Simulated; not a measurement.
# AlNH4ClF: results and run times by method

AlNH4ClF has 8 atoms, and is taken here as neutral and with spin multiplicity 1. A geometry optimisation at the B3LYP/6-31G* level (76 basis functions) finished in 68 s, on 1 thread of an Arm Neoverse V1.

Neighbour distances at the start include: Al–F 1.65 Å, Al–N 1.87 Å, Cl–H 1.34 Å, Al–H 1.57 Å. No bond of normal length joins AlNH3F and HCl, which come within 2.25 Å. Geometry optimisation, computed with an electronic-structure code. Settings: 6-31G* (76 functions). B3LYP took 68 s on 1 thread of an Arm Neoverse V1. Result: energy −859.81592 hartree, dipole 6.43 D.

Neighbour distances at the start include: Al–F 1.69 Å, Al–N 1.78 Å, Cl–H 1.34 Å, Al–H 1.58 Å. No bond of normal length joins AlNH3F and HCl, which come within 2.11 Å. Geometry optimisation, computed with an electronic-structure code. Settings: 6-31G* (76 functions). BLYP took 18 s on 2 threads of an Arm Neoverse V1. Result: energy −859.65921 hartree, dipole 3.93 D.

The B3LYP run was launched with `dft run input.yaml --threads 1 --pin off --max-ram 2048MiB --backend cpu --events-out ev --progress --plain --runs-dir out`.

Times are wall-clock times, each measured once on a shared host, where other jobs can slow it. The times of the program are those of a development build of December 2026. Unless noted, its times include a search for a lower state from other starts. The results hold for the settings shown, and need not be converged.
